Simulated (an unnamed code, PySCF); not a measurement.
# How long does CCSD(T) take for CLiO2?

CLiO2 has 4 atoms, and is taken here with a charge of +1 and with spin multiplicity 1. A run at the CCSD(T)/def2-TZVPP level (112 basis functions) needed 3.9 s in the unnamed code, on 1 thread of an Intel Xeon Platinum 8488C (Sapphire Rapids).

Neighbour distances: C–O 1.14 to 1.18 Å, Li–O 1.83 Å. Single points, computed with PySCF 2.14.0 (with in-house routines). Settings: def2-TZVP (107 functions); density fitting. Hardware for each run: 1 thread of an Arm Neoverse V2.

| Method | Energy (hartree) | HOMO–LUMO gap (eV) |
| --- | --- | --- |
| BLYP-D3(BJ) | −195.96997 | 7.96 |
| M06-L | −195.98412 | 8.51 |
| HF | −194.98620 | 16.06 |
| B3LYP-D3(BJ) | −195.99266 | 9.87 |
| CAM-B3LYP-D3(BJ) | −195.90557 | 12.38 |
| PBE0-D3(BJ) | −195.76287 | 10.60 |

No ratio to BLYP-D3(BJ) is drawn for the higher levels, because of different settings or a very short run.

Another geometry was used too. Neighbour distances: C–O 1.14 to 1.18 Å, Li–O 1.84 Å. Single points, run with the unnamed code. Each run used 1 thread of an Intel Xeon Platinum 8488C (Sapphire Rapids).

| Method | Basis | Energy (hartree) | Correlation energy (hartree) | HOMO–LUMO gap (eV) | Wall time | Notes |
| --- | --- | --- | --- | --- | --- | --- |
| PBE0 | def2-TZVPD (134 functions) | −195.76208 | – | 10.61 | 2.0 s | also forces |
| CCSD(T) | def2-TZVPP (112 functions) | −195.63590 | −0.64962 | – | 3.9 s | 3 frozen orbitals |

No cost ratio is given, since the runs differ in settings.

The CCSD(T)/def2-TZVPP run was launched with `dft run input.yaml --threads 1 --pin off --max-ram 2610MiB --events-out events.jsonl --progress --plain --runs-dir runs`.

Each time is the wall time of a single run on a shared host, where other jobs can slow it. The times of the unnamed code are those of a development build of December 2026. Unless noted, its times include a search for a lower state from other starts. The results hold for the settings shown, and need not be converged.
